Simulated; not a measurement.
# What r²SCAN and CCSD(T) cost for CH2F3Te

CH2F3Te (SMILES F[TeH+]C(F)F) has 7 atoms, and is taken here with a charge of +1 and with spin multiplicity 1. A run at the CCSD(T)/def2-SVP level (92 basis functions) took 18 s, on 1 thread of an Intel Xeon Platinum 8259CL (Cascade Lake). Every run below took under a minute.

Neighbour distances include: Te–F 1.90 Å, C–Te 2.30 Å, C–F 1.30 to 1.31 Å, Te–H 1.67 Å. Single points, computed with an electronic-structure code. Settings: core potential. Each run used 1 thread of an Intel Xeon Platinum 8259CL (Cascade Lake).

| Method | Basis | Energy (hartree) | Correlation energy (hartree) | Wall time | Notes |
| --- | --- | --- | --- | --- | --- |
| MP2 | def2-TZVPP (202 functions) | −605.53014 | −1.36882 | 11 s | 8 frozen orbitals |
| CCSD(T) | def2-SVP (92 functions) | −604.56574 | −0.85726 | 18 s | 8 frozen orbitals |

No cost ratio is given, since the runs differ in settings.

Another geometry was used too. Neighbour distances include: Te–F 1.92 Å, C–Te 2.30 Å, C–F 1.31 to 1.32 Å, Te–H 1.64 Å. Single point, computed with an electronic-structure code. Settings: def2-SVP (92 functions); no search from other starts; core potential. r²SCAN-D4 took 2.6 s on 1 thread of an Intel Xeon Platinum 8259CL (Cascade Lake). Result: energy −606.19105 hartree, HOMO–LUMO gap 3.66 eV.

The CCSD(T)/def2-SVP run was launched with `dft run input.yaml --threads 1 --pin off --max-ram 2610MiB --events-out events.jsonl --progress --plain --runs-dir runs`.

Times are wall-clock times, each measured once on a shared host, where other jobs can slow it. The program was a development build of December 2026, and later builds may differ in speed. Unless noted, its times include a search for a lower state from other starts. The results hold for the settings shown, and need not be converged.
